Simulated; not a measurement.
# CLiS2 at 11 levels of theory: results, times and hardware

CLiS2 has 4 atoms, and is taken here with a charge of +1 and with spin multiplicity 1. A run at the CCSD(T)/def2-TZVPPD level (161 basis functions) took 8.5 s, on 2 threads of an Arm Neoverse V2. Every run below took under ten seconds.

Neighbour distances: C–S 1.52 to 1.58 Å, Li–S 2.38 Å. Single points, computed with an electronic-structure code. Hardware for each run: 2 threads of an Arm Neoverse V2.

| Method | Basis | Energy (hartree) | Correlation energy (hartree) | HOMO–LUMO gap (eV) | Wall time | Notes |
| --- | --- | --- | --- | --- | --- | --- |
| BLYP-D4 | def2-TZVPPD (161 functions) | −841.85123 | – | – | 2.0 s |  |
| PBE-D4 | def2-TZVPPD (161 functions) | −841.44425 | – | – | 1.8 s |  |
| B97M-V | def2-TZVPPD (161 functions) | −841.67218 | – | – | 6.0 s |  |
| r²SCAN-D4 | def2-TZVPPD (161 functions) | −841.76947 | – | – | 3.5 s |  |
| HF | STO-3G (28 functions) | −830.96009 | – | – | 0.10 s |  |
| B3LYP-D4 | def2-TZVPPD (161 functions) | −841.88821 | – | – | 2.7 s |  |
| HSE06-D4 | def2-TZVPPD (161 functions) | −841.48415 | – | – | 2.6 s |  |
| PBE0-D4 | def2-TZVPPD (161 functions) | −841.50103 | – | 5.59 | 2.4 s |  |
| B2PLYP | def2-TZVPPD (161 functions) | −841.56032 | – | – | 4.3 s | 11 frozen orbitals |
| MP2 | def2-QZVPPD (256 functions) | −840.80864 | −0.56226 | – | 6.5 s | 11 frozen orbitals |
| CCSD(T) | def2-TZVPPD (161 functions) | −840.80095 | −0.57810 | – | 8.5 s | 11 frozen orbitals |

With matching settings and hardware, PBE0-D4/def2-TZVPPD took about 1.3 times as long as PBE-D4/def2-TZVPPD, B2PLYP/def2-TZVPPD about 2.4 times and CCSD(T)/def2-TZVPPD about 4.8 times. No ratio to PBE-D4/def2-TZVPPD is drawn for MP2/def2-QZVPPD, since the runs differ in settings.

The CCSD(T)/def2-TZVPPD run was launched with `dft run in.yaml --threads 2 --pin off --events-out ev --progress --plain --max-ram 5222MiB`.

Times are wall-clock times, each measured once on a shared host, where other jobs can slow it. The program was a development build of December 2026, and later builds may differ in speed. Unless noted, its times include a search for a lower state from other starts. The results hold for the settings shown, and need not be converged.
